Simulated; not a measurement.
# C5H3NO: results and run times by method

C5H3NO (SMILES C#Cc1ncco1) has 10 atoms, and is taken here as neutral and with spin multiplicity 1. A run at the CCSD(T)/def2-SVP level (113 basis functions) needed 20 s, on 2 threads of an Arm Neoverse V2. Every run below took under a minute.

Neighbour distances: C–O 1.35 Å, C–N 1.30 to 1.37 Å, C–C 1.21 to 1.42 Å, C–H 1.07 to 1.09 Å. Single points, computed with an electronic-structure code. Each run used 2 threads of an Arm Neoverse V2.

| Method | Basis | Energy (hartree) | Correlation energy (hartree) | Wall time | Notes |
| --- | --- | --- | --- | --- | --- |
| MP2 | def2-TZVPP (259 functions) | −321.61387 | −1.19056 | 9.0 s | 7 frozen orbitals |
| CCSD(T) | def2-SVP (113 functions) | −321.09630 | −1.04080 | 20 s | 7 frozen orbitals |

No ratio is drawn from the two times, since the runs differ in settings.

Another geometry was used too. Neighbour distances: C–O 1.35 Å, C–N 1.30 to 1.36 Å, C–C 1.20 to 1.41 Å, C–H 1.05 to 1.07 Å. Single point, run with an electronic-structure code. Settings: def2-SVP (113 functions); no search from other starts. r²SCAN-D4 took 2.2 s on 2 threads of an Arm Neoverse V2. Result: energy −321.79706 hartree, HOMO–LUMO gap 4.26 eV.

The CCSD(T)/def2-SVP run was launched with `dft run input.yaml --threads 2 --pin off --max-ram 5220MiB --events-out events.jsonl --progress --plain --runs-dir runs`.

Times are wall-clock times, each measured once on a host shared with other jobs, which makes it rough. The times of the program are those of a development build of December 2026. Unless noted, its times include a search for a lower state from other starts. The results hold for the settings shown, and need not be converged.
